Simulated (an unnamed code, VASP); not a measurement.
RhBiS: results and run times by method

The system is a crystal of composition RhBiS. A relaxation of cell and atoms at the r²SCAN+rVV10 level (6 atoms, 6×6×2 k mesh) finished in 2.2 h in VASP, with 1 MPI rank on an AMD EPYC (Zen 4).

Starting cell: 6 atoms, space group P4/nmm, edges of 3.444, 3.444 and 9.990 Å, angles of 90°, 19.75 Å³ per atom. Relaxation of cell and atoms, computed with VASP 6.6.1. Settings: plane waves to 550 eV with PAW (Bi_d, Rh_pv, S); a 6×6×2 k mesh; no spin polarisation. r²SCAN+rVV10 took 2.2 h with 1 MPI rank on an AMD EPYC (Zen 4). Result: relaxed volume 20.51 Å³/atom, no gap.

The time of r²SCAN+rVV10 includes a first relaxation with PBE, which took 39 min.

Starting cell: 6 atoms, space group P4/nmm, edges of 4.034, 4.034 and 7.100 Å, angles of 90°, 19.26 Å³ per atom. Relaxation of cell and atoms, run with the unnamed code. Settings: plane waves to 420 eV with PAW; a 4×4×4 k mesh; no spin polarisation; PBE. Result: relaxed volume 21.45 Å³/atom, no gap.

Each step of the r²SCAN+rVV10 run was launched with:
    mpirun -np 1 vasp_std > vasp.out

Each time is the wall time of a single run on a shared host, where other jobs can slow it. The unnamed code was a development build of December 2026. Results belong to these settings; their convergence is not shown here.
